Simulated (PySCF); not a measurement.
# C4H9OPSi: results and run times by method

C4H9OPSi (SMILES C=CP([SiH3])C(C)=O) has 16 atoms, and is taken here as neutral and with spin multiplicity 1. An NMR calculation at the PBE0/pcSseg-1 level (178 basis functions) finished in 19 s in PySCF, on 1 thread of an Arm Neoverse V2.

Neighbour distances include: Si–P 2.27 Å, C–P 1.82 to 1.89 Å, C–O 1.20 Å, C–C 1.34 to 1.51 Å. NMR calculations, run with PySCF 2.14.0 (with in-house routines). Settings: pcSseg-1 (178 functions); density fitting. Hardware for each run: 1 thread of an Arm Neoverse V2.
- CAM-B3LYP: 26 s; mean C shielding 47.6 ppm, mean H shielding 27.16 ppm, HOMO–LUMO gap 8.19 eV
- PBE0 (continuum solvent, dichloromethane): 19 s; mean C shielding 50.5 ppm, mean H shielding 26.89 ppm, HOMO–LUMO gap 5.79 eV

No ratio is drawn from the two times, since the runs differ in settings.

Times are wall-clock times, each measured once on a host shared with other jobs, which makes it rough. Results belong to these settings; their convergence is not shown here.
